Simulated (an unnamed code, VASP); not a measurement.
# Timings for Rb2PtTe2: PBE, HSE06 and more

The system is a crystal of composition Rb2PtTe2. A run at the HSE06 level (5 atoms, 4×4×4 k mesh) needed 3.0 min in the unnamed code, on 4 threads of an Arm Neoverse V2.

Cell: 5 atoms, space group Immm, edges of 7.054 Å, angles of 146.9°, 109.2° and 80.5°, 35.40 Å³ per atom. Single points with forces, stress and bands on a path, run with the unnamed code. Settings: no spin polarisation. Each one ran with 4 threads of an Arm Neoverse V2.
- PBE (plane waves to 420 eV with PAW; 8×8×8 mesh; also fields on a grid): 16 s; gap 0.92 eV, pressure 0.9 GPa, largest force 0.101 eV/Å
- r²SCAN (plane waves to 500 eV with PAW; 8×8×8 mesh; also fields on a grid): 27 s; gap 1.18 eV, pressure 0.0 GPa, largest force 0.001 eV/Å
- HF (plane waves to 420 eV with PAW; 4×4×4 mesh; also fields on a grid): 4.0 min; gap 6.91 eV, pressure 3.3 GPa, largest force 0.395 eV/Å
- HSE06 (plane waves to 420 eV with PAW; 4×4×4 mesh): 3.0 min; gap 1.73 eV, pressure −0.1 GPa, largest force 0.158 eV/Å
- PBE0 (plane waves to 420 eV with PAW; 4×4×4 mesh): 3.3 min; gap 2.35 eV, pressure −0.1 GPa, largest force 0.144 eV/Å

No ratio to PBE is drawn for r²SCAN, HSE06 or PBE0, since the runs differ in settings.

Starting cell: 5 atoms, space group Immm, edges of 6.960 Å, angles of 146.6°, 109.9° and 79.9°, 34.13 Å³ per atom. Relaxation of cell and atoms, computed with VASP 6.6.1. Settings: plane waves to 550 eV with PAW (Pt, Rb_sv, Te); a 6×6×6 k mesh; no spin polarisation; r²SCAN+rVV10. Result: relaxed volume 34.50 Å³/atom, gap 1.29 eV.

r²SCAN+rVV10 includes a first relaxation with PBE.

The HSE06 run was launched with `dft run input.yaml --threads 4 --pin off --max-ram 5529MiB --backend cpu --events-out ev --progress --plain --runs-dir out`.

Each time is the wall time of a single run on a host shared with other jobs, which makes it rough. The times of the unnamed code are those of a development build of December 2026. Gaps are read on the k mesh, which can miss the band edges. Results belong to these settings; their convergence is not shown here.
